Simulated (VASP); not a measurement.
# Timings for Ba2CaCoO6: PBEsol and r²SCAN

The system is a crystal of composition Ba2CaCoO6. A run at the r²SCAN level (10 atoms, 4×4×4 k mesh) took 4.7 min in VASP, with 1 MPI rank on an Intel Xeon Platinum 8488C (Sapphire Rapids). Every run below took under ten minutes.

Cell: 10 atoms, space group Fm-3m, edges of 5.935 Å, angles of 60°, 14.78 Å³ per atom. Single point with forces and stress, computed with VASP 6.6.1. Settings: plane waves to 520 eV with PAW (Ba_sv, Ca_sv, Co, O); a 4×4×4 k mesh; no spin polarisation. r²SCAN took 4.7 min with 1 MPI rank on an Intel Xeon Platinum 8488C (Sapphire Rapids). Result: no gap, pressure −7.8 GPa, largest force 1.649 eV/Å.

The forces show that the atoms are well away from equilibrium. The time of r²SCAN includes a first step with PBE, which took 96 s.

Another cell: 10 atoms, space group Fm-3m, edges of 5.971 Å, angles of 60°, 15.05 Å³ per atom. Single point with forces and stress, computed with VASP 6.6.1. Settings: plane waves to 600 eV with PAW (Ba_sv, Ca_sv, Co, O); a 5×5×5 k mesh; no spin polarisation. PBEsol took 5.3 min with 1 MPI rank on an AMD EPYC 7R13 (Zen 3). Result: no gap, pressure −11.3 GPa, largest force 1.540 eV/Å.

The forces show that the atoms are well away from equilibrium. A busy host probably lengthened the run of PBEsol.

Each step of the r²SCAN run was launched with `mpirun -np 1 vasp_std > vasp.out`.

Each time is the wall time of a single run on a shared host, where other jobs can slow it. Results belong to these settings; their convergence is not shown here.
